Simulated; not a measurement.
# AlSiH3F: results and run times by method

AlSiH3F has 6 atoms, and is taken here as neutral and with spin multiplicity 2. A run at the CCSD(T)/def2-TZVPP level (157 basis functions) finished in 1.7 min, on 2 threads of an Intel Xeon at 2.5 GHz. Every run below took under five minutes.

Neighbour distances: Al–Si 2.45 Å, Al–H 1.60 Å, F–H 0.93 Å. No bond of normal length joins HF and AlSiH2, which come within 2.34 Å. Single points, computed with an electronic-structure code. Settings: def2-TZVPP (157 functions); unrestricted. Each one ran with 2 threads of an Intel Xeon at 2.5 GHz.

| Method | Energy (hartree) | Correlation energy (hartree) | Wall time | Notes |
| --- | --- | --- | --- | --- |
| PBE-D4 | −633.14278 | – | 7.5 s |  |
| r²SCAN-D4 | −633.42164 | – | 22 s |  |
| B3LYP-D4 | −633.57716 | – | 10 s |  |
| PBE0-D4 | −633.19087 | – | 12 s |  |
| ωB97M-V | −633.45001 | – | 28 s |  |
| CCSD(T) | −632.48650 | −0.48259 | 1.7 min | 11 frozen orbitals |

No ratio to PBE-D4 is drawn for the higher levels, because of different settings or searches for a lower state.

The CCSD(T) run was launched with `dft run in.yaml --threads 2 --pin off --events-out ev --progress --plain --max-ram 4352MiB`.

Each time is the wall time of a single run on a shared host, where other jobs can slow it. The program was a development build of December 2026, and later builds may differ in speed. Unless noted, its times include a search for a lower state from other starts. The results hold for the settings shown, and need not be converged.
